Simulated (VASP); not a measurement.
# GdTl: results and run times by method

The system is a crystal of composition GdTl. A run at the r²SCAN level (2 atoms, 6×6×6 k mesh) finished in 4.6 min in VASP, with 1 MPI rank on an Intel Xeon. Every run below took under ten minutes.

Cell: 2 atoms, space group Pm-3m, edges of 3.814 Å, angles of 90°, 27.73 Å³ per atom. Single points with populations, computed with VASP 6.6.1. Settings: spin-polarised.
- PBE (plane waves to 600 eV with PAW (Gd, Tl_d); 8×8×8 mesh): 4.5 min with 1 MPI rank on an AMD EPYC 7R13 (Zen 3); no gap, pressure 1.5 GPa, net moment 7.25 μB
- PBEsol (plane waves to 600 eV with PAW (Gd, Tl_d); 12×12×12 mesh; also fields on a grid): 5.0 min with 1 MPI rank on an Intel Xeon; no gap, pressure −1.7 GPa, net moment 7.22 μB
- r²SCAN (plane waves to 800 eV with PAW (Gd, Tl_d); 6×6×6 mesh; also fields on a grid): 4.6 min with 1 MPI rank on an Intel Xeon; no gap, pressure 0.4 GPa, net moment 7.55 μB

No ratio to PBE is drawn for r²SCAN, since the runs differ in hardware and settings. The time of r²SCAN includes a first step with PBE, which took 92 s.

Each step of the r²SCAN run was launched with `mpirun -np 1 vasp_std > vasp.out`.

Each time is the wall time of a single run on a host shared with other jobs, which makes it rough. The results hold for the settings shown, and need not be converged.
